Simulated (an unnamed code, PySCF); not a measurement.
C2H10AlNSi at 10 levels of theory: results, times and hardware

C2H10AlNSi has 15 atoms, and is taken here as neutral and with spin multiplicity 1. A run at the CCSD(T)/def2-TZVP level (227 basis functions) needed 9.9 min in PySCF, on 2 threads of an Intel Xeon 6975P-C (Granite Rapids).

Neighbour distances include: Si–N 1.72 Å, Al–N 1.79 Å, Al–C 1.95 Å, Si–H 1.49 Å. Single points, computed with PySCF 2.14.0. Settings: density fitting.

Method     Basis                       Energy (hartree)  Correlation energy (hartree)  HOMO–LUMO gap (eV)  Dipole (D)  Wall time  Hardware                                               Notes
PBE-D4     def2-TZVPP (317 functions)  −668.57753        –                             5.38                1.19        26 s       2 threads, Intel Xeon Platinum 8559C (Emerald Rapids)
SVWN5      def2-TZVPP (317 functions)  −665.59786        –                             5.28                1.17        20 s       2 threads, Intel Xeon Platinum 8559C (Emerald Rapids)
r²SCAN-D4  def2-TZVPP (317 functions)  −668.91816        –                             6.04                1.21        51 s       2 threads, Intel Xeon Platinum 8559C (Emerald Rapids)
B3LYP-D4   def2-TZVPP (317 functions)  −669.12724        –                             7.00                1.15        25 s       2 threads, Intel Xeon Platinum 8559C (Emerald Rapids)
PBE0-D4    def2-TZVPP (317 functions)  −668.65356        –                             7.47                1.19        24 s       2 threads, Intel Xeon Platinum 8559C (Emerald Rapids)
ωB97M-V    def2-TZVPP (317 functions)  −668.93339        –                             11.16               1.20        1.9 min    2 threads, Intel Xeon Platinum 8559C (Emerald Rapids)
B2PLYP     def2-TZVPP (317 functions)  −668.69043        –                             –                   –           22 s       2 threads, Intel Xeon Platinum 8559C (Emerald Rapids)  13 frozen orbitals
MP2        def2-TZVPP (317 functions)  −667.79088        −0.77920                      –                   –           7.2 s      2 threads, Intel Xeon Platinum 8559C (Emerald Rapids)  13 frozen orbitals
CCSD(T)    def2-SVP (128 functions)    −667.38074        −0.71494                      –                   –           66 s       2 threads, Intel Xeon Platinum 8559C (Emerald Rapids)  13 frozen orbitals
CCSD(T)    def2-TZVP (227 functions)   −667.85208        −0.84426                      –                   –           9.9 min    2 threads, Intel Xeon 6975P-C (Granite Rapids)         13 frozen orbitals

On like hardware and at like settings, ωB97M-V/def2-TZVPP took about 4.4 times as long as PBE-D4/def2-TZVPP, B2PLYP/def2-TZVPP about 0.83 times and MP2/def2-TZVPP about 0.28 times. A ratio under one can come from fewer iterations or a quieter host. No ratio to PBE-D4/def2-TZVPP is drawn for CCSD(T)/def2-SVP or CCSD(T)/def2-TZVP, since the runs differ in hardware or settings.

Another geometry was used too. Neighbour distances include: Si–N 1.74 Å, Al–N 1.80 Å, Al–C 1.96 Å, Si–H 1.49 to 1.50 Å. Single points, computed with the unnamed code. Settings: def2-TZVPP. Each run used 8 threads of an Intel Xeon Platinum 8488C (Sapphire Rapids).

Method     Energy (hartree)  Dipole (D)  Notes
PBE-D4     −668.57784        1.16        also forces
r²SCAN-D4  −668.91751        1.18        also forces
PBE0-D4    −668.65286        1.16        also forces
PBE-QIDH   −668.45612        –
MP2        −667.79045        –
CCSD(T)    −667.88280        –

The CCSD(T)/def2-TZVP run was launched with:
    python input.py

Times are wall-clock times, each measured once on a host shared with other jobs, which makes it rough. The unnamed code was a development build of December 2026. Results belong to these settings; their convergence is not shown here.
